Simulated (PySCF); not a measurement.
# What BLYP and B3LYP cost for Sm4F4

Sm4F4 has 8 atoms, and is taken here with a charge of +4 and with spin multiplicity 1. A run at the B3LYP level (180 basis functions) finished in 49 s in PySCF, on 4 threads of an Intel Xeon at 2.5 GHz (Skylake/Cascade Lake), building on an earlier run. Every run below took under five minutes.

Neighbour distances: Sm–Sm 4.06 Å, Sm–F 2.50 Å. Single points with forces, run with PySCF 2.14.0. Settings: Sm lcecp-0-SVP with ECP52, F def2-SVP (180 functions); density fitting; 6 f electrons in the core, outside the multiplicity; started from an earlier run. Each run used 4 threads of an Intel Xeon at 2.5 GHz (Skylake/Cascade Lake).

| Method | Energy (hartree) | HOMO–LUMO gap (eV) | Wall time |
| --- | --- | --- | --- |
| BLYP | −513.43870 | 6.59 | 56 s |
| M06-L | −513.60268 | 8.06 | 67 s |
| B3LYP | −513.62277 | 8.77 | 49 s |
| ωB97X | −513.56926 | 14.02 | 72 s |

No ratio to BLYP is drawn for M06-L, B3LYP or ωB97X, because of a start from an earlier run.

The B3LYP run was launched with `OMP_NUM_THREADS=4 python run.py`.

Each time is the wall time of a single run on a shared host, where other jobs can slow it. Results belong to these settings; their convergence is not shown here.
